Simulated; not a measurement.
# C4H6ClFGe: results and run times by method

C4H6ClFGe (SMILES FC1=C(Cl)[CH2][GeH2][CH2]1) has 13 atoms, and is taken here as neutral and with spin multiplicity 1. A run at the r²SCAN-D4/def2-SVP level (150 basis functions) needed 2.2 s, on 4 threads of an Arm Neoverse V1. Every run below took under ten seconds.

Neighbour distances include: Ge–C 1.98 Å, C–Cl 1.73 Å, C–F 1.35 Å, C–C 1.33 to 1.49 Å. Single points, run with an electronic-structure code. Each one ran with 4 threads of an Arm Neoverse V1.
- r²SCAN-D4 (def2-SVP, 150 functions; no search from other starts): 2.2 s; energy −2792.29599 hartree
- HF (STO-3G, 58 functions): 0.28 s; energy −2757.50989 hartree

No cost ratio is given, since the runs differ in settings.

The r²SCAN-D4/def2-SVP run was launched with `dft run input.yaml --threads 4 --pin off --max-ram 7830MiB --events-out events.jsonl --progress --plain --runs-dir runs`.

Each time is the wall time of a single run on a host shared with other jobs, which makes it rough. The program was a development build of December 2026, and later builds may differ in speed. Unless noted, its times include a search for a lower state from other starts. The results hold for the settings shown, and need not be converged.
